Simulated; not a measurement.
# BSi127: results and run times by method

The system is a supercell of composition BSi127 with a charge of −2 per cell. A run at the r²SCAN level (128 atoms, 1×1×1 shifted k mesh) needed 22 s, on one NVIDIA GB300 GPU and 32 threads of an Arm Neoverse V2. Every run below took under a minute.

Cell: 128 atoms, edges of 15.366 Å, angles of 60°, 20.04 Å³ per atom. Single point with forces, populations and analysis of states, computed with an electronic-structure code. Settings: plane waves to 500 eV with PAW; a 1×1×1 shifted k mesh; spin-polarised; symmetry off. r²SCAN took 22 s on one NVIDIA GB300 GPU and 32 threads of an Arm Neoverse V2. Result: no gap, largest force 0.122 eV/Å, net moment 0.17 μB.

Starting cell: 128 atoms, edges of 15.366 Å, angles of 60°, 20.04 Å³ per atom. Its atoms' positions may differ from those above. Relaxation of the atoms, computed with an electronic-structure code. Further output: populations. Settings: plane waves to 420 eV with PAW; a 1×1×1 shifted k mesh; spin-polarised; symmetry off. PBEsol took 21 s on one NVIDIA GB300 GPU and 32 threads of an Arm Neoverse V2. Result: no gap, net moment 0.02 μB.

The r²SCAN run was launched with `dft run in.yaml --threads 32 --pin off --max-ram 171000MiB --runs-dir r --events-out ev --progress --plain --backend cuda --devices 0,`.

Each time is the wall time of a single run on a host shared with other jobs, which makes it rough. Other jobs may have used the GPU too. The program was a development build of December 2026, and later builds may differ in speed. With spin, its times can include a search for a lower state. The 1×1×1 mesh is coarse, and a denser one would cost more. Some runs may not have reached the lowest state. The results hold for the settings shown, and need not be converged.
